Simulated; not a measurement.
# How long does HSE06 take for CaMgAsO4F?

The system is a crystal of composition CaMgAsO4F. A run at the HSE06 level (16 atoms, 4×4×2 k mesh) needed 2.4 min, on one NVIDIA H100 GPU and 2 threads of an AMD EPYC 7R13 (Zen 3).

Cell: 16 atoms, space group C2/c, edges of 5.587, 5.587 and 7.065 Å, angles of 103.8°, 103.8° and 106.3°, 12.14 Å³ per atom. Single points with forces, stress and bands on a path, computed with an electronic-structure code. Settings: no spin polarisation. Hardware for each run: one NVIDIA H100 GPU and 2 threads of an AMD EPYC 7R13 (Zen 3).
- PBE (plane waves to 420 eV with PAW; 6×6×4 mesh): 36 s; gap 4.44 eV, pressure 5.6 GPa, largest force 0.595 eV/Å
- r²SCAN (plane waves to 500 eV with PAW; 6×6×4 mesh; also fields on a grid): 42 s; gap 5.11 eV, pressure 0.0 GPa, largest force 0.002 eV/Å
- HSE06 (plane waves to 420 eV with PAW; 4×4×2 mesh): 2.4 min; gap 6.32 eV, pressure 0.1 GPa, largest force 0.288 eV/Å
- PBE0 (plane waves to 420 eV with PAW; 4×4×2 mesh): 1.9 min; gap 7.07 eV, pressure 0.0 GPa, largest force 0.284 eV/Å

No ratio to PBE is drawn for r²SCAN, HSE06 or PBE0, since the runs differ in settings.

Starting cell: 16 atoms, space group C2/c, edges of 5.584, 5.584 and 7.047 Å, angles of 103.6°, 103.6° and 106.5°, 12.11 Å³ per atom. Relaxation of cell and atoms, computed with an electronic-structure code. Settings: plane waves to 500 eV with PAW (an earlier set); a 2×2×2 k mesh; no spin polarisation. r²SCAN took 16 s on 6 threads of an AMD EPYC 7R43 (Zen 3). Result: relaxed volume 12.14 Å³/atom, gap 5.11 eV.

The r²SCAN (relaxation) run was launched with `dft run input.yaml --threads 6 --pin off --max-ram 14336MiB --backend cpu --events-out ev --progress --plain --runs-dir out`.

Each time is the wall time of a single run on a shared host, where other jobs can slow it. Other jobs may have used the GPU too. The times of the program are those of a development build of December 2026. Gaps are read on the k mesh, which can miss the band edges. The results hold for the settings shown, and need not be converged.
